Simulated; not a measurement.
# The cost of calculations on C2H6BrSb

C2H6BrSb has 10 atoms, and is taken here as neutral and with spin multiplicity 3, which need not be its ground state. A run at the PBE0-D4/def2-TZVP level (196 basis functions) needed 8.0 s, on 4 threads of an Arm Neoverse V1.

Neighbour distances: Sb–Br 2.57 Å, C–Sb 2.19 Å, C–H 1.10 Å. Single points, run with an electronic-structure code. Settings: def2-TZVP (196 functions); unrestricted; no search from other starts; core potential. Hardware for each run: 4 threads of an Arm Neoverse V1.

| Method | Energy (hartree) | Wall time | Notes |
| --- | --- | --- | --- |
| PBE-D4 | −2893.68549 | 4.6 s | started from an earlier run |
| r²SCAN-D4 | −2894.21240 | 12 s | started from an earlier run |
| PBE0-D4 | −2893.79487 | 8.0 s |  |

No ratio to PBE-D4 is drawn for r²SCAN-D4 or PBE0-D4, because of different settings or a start from an earlier run.

The PBE0-D4 run was launched with `dft run in.yaml --threads 4 --pin off --events-out ev --progress --plain --max-ram 3916MiB`.

Times are wall-clock times, each measured once on a host shared with other jobs, which makes it rough. The program was a development build of December 2026, and later builds may differ in speed. The results hold for the settings shown, and need not be converged.
